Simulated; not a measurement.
# SeBr at 11 levels of theory: results, times and hardware

SeBr has 2 atoms, and is taken here with a charge of +1 and with spin multiplicity 1. A run at the CCSD(T)/def2-QZVPP level (178 basis functions) needed 27 s, on 1 thread of an Arm Neoverse V2. Every run below took under a minute.

Neighbour distances: Se–Br 2.16 Å. Single points, computed with an electronic-structure code.

| Method | Basis | Energy (hartree) | Correlation energy (hartree) | Wall time | Hardware | Notes |
| --- | --- | --- | --- | --- | --- | --- |
| PBE | cc-pVDZ (54 functions) | −4974.55455 | – | 14 s | 1 thread, Arm Neoverse V1 | unrestricted |
| revPBE | cc-pVDZ (54 functions) | −4974.88344 | – | 14 s | 1 thread, Arm Neoverse V1 | unrestricted |
| r²SCAN | cc-pVDZ (54 functions) | −4975.26311 | – | 26 s | 1 thread, Arm Neoverse V1 | unrestricted |
| HF | cc-pVDZ (54 functions) | −4971.86462 | – | 5.0 s | 1 thread, Arm Neoverse V1 | unrestricted |
| B3LYP | cc-pVDZ (54 functions) | −4975.35468 | – | 12 s | 1 thread, Arm Neoverse V1 | unrestricted |
| PBE0 | cc-pVDZ (54 functions) | −4974.70862 | – | 11 s | 1 thread, Arm Neoverse V1 | unrestricted |
| ωB97M-V | cc-pVDZ (54 functions) | −4975.01028 | – | 35 s | 1 thread, Arm Neoverse V1 | unrestricted |
| B2PLYP | cc-pVDZ (54 functions) | −4974.43544 | – | 10 s | 1 thread, Arm Neoverse V1 | 28 frozen orbitals; unrestricted |
| MP2 | cc-pVDZ (54 functions) | −4972.07868 | −0.26200 | 2.5 s | 1 thread, Arm Neoverse V1 | no frozen orbitals |
| RPA@PBE | cc-pVDZ (54 functions) | −4972.18377 | −0.35247 | 18 s | 1 thread, Arm Neoverse V1 | 28 frozen orbitals; unrestricted |
| CCSD(T) | cc-pVDZ (54 functions) | −4972.07073 | −0.25406 | 2.4 s | 1 thread, Arm Neoverse V1 | 28 frozen orbitals |
| CCSD(T) | def2-QZVPP (178 functions) | −4972.34888 | −0.36489 | 27 s | 1 thread, Arm Neoverse V2 | 28 frozen orbitals |

At the same numerical settings on the same kind of machine, CCSD(T)/cc-pVDZ took about as long as MP2/cc-pVDZ. No ratio to MP2/cc-pVDZ is drawn for RPA@PBE/cc-pVDZ or CCSD(T)/def2-QZVPP, since the runs differ in hardware or settings. ⟨S²⟩ of the unrestricted determinant reaches 1.02, against 0.00 for a pure spin state.

The CCSD(T)/def2-QZVPP run was launched with `dft run in.yaml --threads 1 --pin off --events-out ev --progress --plain --max-ram 2393MiB`.

Each time is the wall time of a single run on a shared host, where other jobs can slow it. The times of the program are those of a development build of December 2026. Unless noted, its times include a search for a lower state from other starts. The results hold for the settings shown, and need not be converged.
